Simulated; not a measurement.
Cd3 at 3 levels of theory: results, times and hardware

Cd3 has 3 atoms, and is taken here as neutral and with spin multiplicity 3, which need not be its ground state. A run at the PBE0/def2-TZVPD level (120 basis functions) took 9.5 s, on 4 threads of an Arm Neoverse V1.

Neighbour distances: Cd–Cd 2.95 to 2.96 Å. Single points, computed with an electronic-structure code. Settings: def2-TZVPD (120 functions); unrestricted; no search from other starts; core potential. Each run used 4 threads of an Arm Neoverse V1.

Method  Energy (hartree)  Wall time  Notes
PBE     −503.27719        4.7 s      started from an earlier run
r²SCAN  −503.42987        28 s       started from an earlier run
PBE0    −503.23820        9.5 s

No ratio to PBE is drawn for r²SCAN or PBE0, because of different settings or a start from an earlier run.

The PBE0 run was launched with:
    dft run in.yaml --threads 4 --pin off --events-out ev --progress --plain --max-ram 3916MiB

Times are wall-clock times, each measured once on a shared host, where other jobs can slow it. The times of the program are those of a development build of December 2026. The results hold for the settings shown, and need not be converged.
